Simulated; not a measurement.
# C4H12Si2: results and run times by method

C4H12Si2 (SMILES CC1CC[SiH2][SiH2]1) has 18 atoms, and is taken here as neutral and with spin multiplicity 1. A run at the CCSD(T)/def2-SVP level (152 basis functions) needed 28 s, on 4 threads of an Arm Neoverse V1.

Neighbour distances include: Si–Si 2.35 Å, Si–C 1.92 to 1.93 Å, C–C 1.53 to 1.55 Å, Si–H 1.51 Å. Single points, run with an electronic-structure code. Each one ran with 4 threads of an Arm Neoverse V1.

| Method | Basis | Energy (hartree) | Correlation energy (hartree) | Wall time | Notes |
| --- | --- | --- | --- | --- | --- |
| MP2 | def2-TZVPP (376 functions) | −737.34250 | −0.94713 | 13 s | 14 frozen orbitals |
| CCSD(T) | def2-SVP (152 functions) | −736.91225 | −0.88764 | 28 s | 14 frozen orbitals |

No ratio is drawn from the two times, since the runs differ in settings.

Another geometry was used too. Neighbour distances include: Si–Si 2.31 Å, Si–C 1.92 Å, C–C 1.53 Å, Si–H 1.47 Å. Single point, run with an electronic-structure code. Settings: def2-SVP (152 functions); no search from other starts. r²SCAN-D4 took 2.5 s on 4 threads of an Arm Neoverse V1. Result: energy −738.18187 hartree.

The CCSD(T)/def2-SVP run was launched with `dft run input.yaml --threads 4 --pin off --max-ram 7830MiB --events-out events.jsonl --progress --plain --runs-dir runs`.

Each time is the wall time of a single run on a host shared with other jobs, which makes it rough. The times of the program are those of a development build of December 2026. Unless noted, its times include a search for a lower state from other starts. The results hold for the settings shown, and need not be converged.
